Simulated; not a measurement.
Li2Cl2 at 4 levels of theory: results, times and hardware

Li2Cl2 has 4 atoms, and is taken here with a charge of −1 and with spin multiplicity 2. A run at the CCSD(T)/def2-TZVPD level (126 basis functions) took 21 s, on 4 threads of an Arm Neoverse V1, building on an earlier run.

Neighbour distances: Li–Cl 2.19 Å, Li–Li 2.56 Å. Single points, computed with an electronic-structure code. Settings: def2-TZVPD (126 functions); unrestricted. Each run used 4 threads of an Arm Neoverse V1.

Method     Energy (hartree)  Correlation energy (hartree)  Wall time  Notes
PBE-D4     −935.27846        –                             1.5 s      no search from other starts; started from an earlier run
r²SCAN-D4  −935.62987        –                             3.6 s      no search from other starts; started from an earlier run
PBE0-D4    −935.35988        –                             4.4 s
CCSD(T)    −934.67854        −0.53179                      21 s       10 frozen orbitals; no search from other starts; started from an earlier run

No ratio to PBE-D4 is drawn for r²SCAN-D4, PBE0-D4 or CCSD(T), because of different settings or a start from an earlier run. The highest filled level lies above zero in at least one run, where the extra charge is then held only by the finite basis. The T1 diagnostic reaches 0.083, so coupled cluster is less dependable here than usual.

The CCSD(T) run was launched with:
    dft run in.yaml --threads 4 --pin off --events-out ev --progress --plain --max-ram 3916MiB

Times are wall-clock times, each measured once on a host shared with other jobs, which makes it rough. The program was a development build of December 2026, and later builds may differ in speed. Unless noted, its times include a search for a lower state from other starts. The results hold for the settings shown, and need not be converged.
